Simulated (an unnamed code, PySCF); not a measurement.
# How long does PBE0 take for C5H6ClFO?

C5H6ClFO (SMILES O=C1CC(CCl)C1F) has 14 atoms, and is taken here as neutral and with spin multiplicity 1. An NMR calculation at the PBE0/pcSseg-1 level (173 basis functions) took 26 s in PySCF, on 1 thread of an Intel Xeon Platinum 8488C (Sapphire Rapids).

Neighbour distances include: C–Cl 1.79 Å, C–F 1.37 Å, C–O 1.19 Å, C–C 1.51 to 1.54 Å. NMR calculations with field gradients, run with PySCF 2.14.0 (with in-house routines). Settings: density fitting. Each one ran with 1 thread of an Intel Xeon Platinum 8488C (Sapphire Rapids).

| Method | Basis | Mean C shielding (ppm) | Mean H shielding (ppm) | HOMO–LUMO gap (eV) | Wall time | Notes |
| --- | --- | --- | --- | --- | --- | --- |
| PBE | 6-31++G** (184 functions) | 110.0 | 27.83 | 3.50 | 40 s | also a triplet excitation |
| PBE0 | pcSseg-1 (173 functions) | 99.4 | 27.92 | 6.22 | 26 s |  |

No cost ratio is given, since the runs differ in settings.

Another geometry was used too. Neighbour distances include: C–Cl 1.79 Å, C–F 1.36 Å, C–O 1.19 Å, C–C 1.51 to 1.55 Å. Single point, computed with the unnamed code. Settings: def2-SVP (146 functions); no search from other starts. r²SCAN-D4 result: energy −828.72632 hartree.

The r²SCAN-D4/def2-SVP run was launched with `dft run input.yaml --threads 4 --pin off --max-ram 7830MiB --events-out events.jsonl --progress --plain --runs-dir runs`.

Times are wall-clock times, each measured once on a shared host, where other jobs can slow it. Results belong to these settings; their convergence is not shown here.
